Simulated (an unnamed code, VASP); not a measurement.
How long does r²SCAN take for Tl3SbO4?

The system is a crystal of composition Tl3SbO4. A relaxation of cell and atoms at the r²SCAN+rVV10 level (8 atoms, 6×6×6 k mesh) finished in 46 min in VASP, with 1 MPI rank on an Intel Xeon.

Starting cell: 8 atoms, space group I-43m, edges of 5.904 Å, angles of 109.5°, 19.80 Å³ per atom. Relaxation of cell and atoms, computed with VASP 6.6.1. Settings: plane waves to 660 eV with PAW (O, Sb, Tl_d); a 6×6×6 k mesh; no spin polarisation. r²SCAN+rVV10 took 46 min with 1 MPI rank on an Intel Xeon. Result: relaxed volume 19.75 Å³/atom, gap 2.09 eV.

The time of r²SCAN+rVV10 includes a first relaxation with PBE, which took 14 min.

Starting cell: 8 atoms, space group I-43m, edges of 5.868 Å, angles of 109.5°, 19.44 Å³ per atom. Relaxation of cell and atoms, computed with the unnamed code. Settings: plane waves to 420 eV with PAW; a 4×4×4 k mesh; no spin polarisation; PBEsol. Result: relaxed volume 19.80 Å³/atom, gap 1.71 eV.

Each step of the r²SCAN+rVV10 run was launched with:
    mpirun -np 1 vasp_std > vasp.out

Times are wall-clock times, each measured once on a shared host, where other jobs can slow it. The unnamed code was a development build of December 2026. Gaps are read on the k mesh, which can miss the band edges. Results belong to these settings; their convergence is not shown here.
